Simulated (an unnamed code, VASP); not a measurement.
# Li2HO4: results and run times by method

The system is a crystal of composition Li2HO4. A run at the r²SCAN level (14 atoms, 4×4×4 k mesh) took 28 min in VASP, with 1 MPI rank on an AMD EPYC (Zen 5).

Cell: 14 atoms, space group C2/c, edges of 5.417, 5.417 and 4.735 Å, angles of 89.5°, 89.5° and 62.7°, 8.82 Å³ per atom. Single point with forces, stress, bands on a path, DOS, Bader charges, populations and fields on a grid, run with the unnamed code. Settings: plane waves to 420 eV with PAW; a 4×4×5 k mesh; no spin polarisation; started from an earlier run; PBE. Result: no gap, pressure 2.5 GPa, largest force 4.414 eV/Å.

The forces show that the atoms are well away from equilibrium.

Another cell: 14 atoms, space group C2/c, edges of 5.489, 5.489 and 4.798 Å, angles of 89.5°, 89.5° and 62.8°, 9.19 Å³ per atom. Single point with forces, stress and fields on a grid, run with VASP 6.6.1. Settings: plane waves to 830 eV with PAW (H, Li_sv, O); a 4×4×4 k mesh; no spin polarisation. r²SCAN took 28 min with 1 MPI rank on an AMD EPYC (Zen 5). Result: no gap, pressure −11.6 GPa, largest force 1.877 eV/Å.

The forces show that the atoms are well away from equilibrium. The time of r²SCAN includes a first step with PBE, which took 7.0 min.

Each step of the r²SCAN run was launched with `mpirun -np 1 vasp_std > vasp.out`.

Each time is the wall time of a single run on a host shared with other jobs, which makes it rough. Results belong to these settings; their convergence is not shown here.
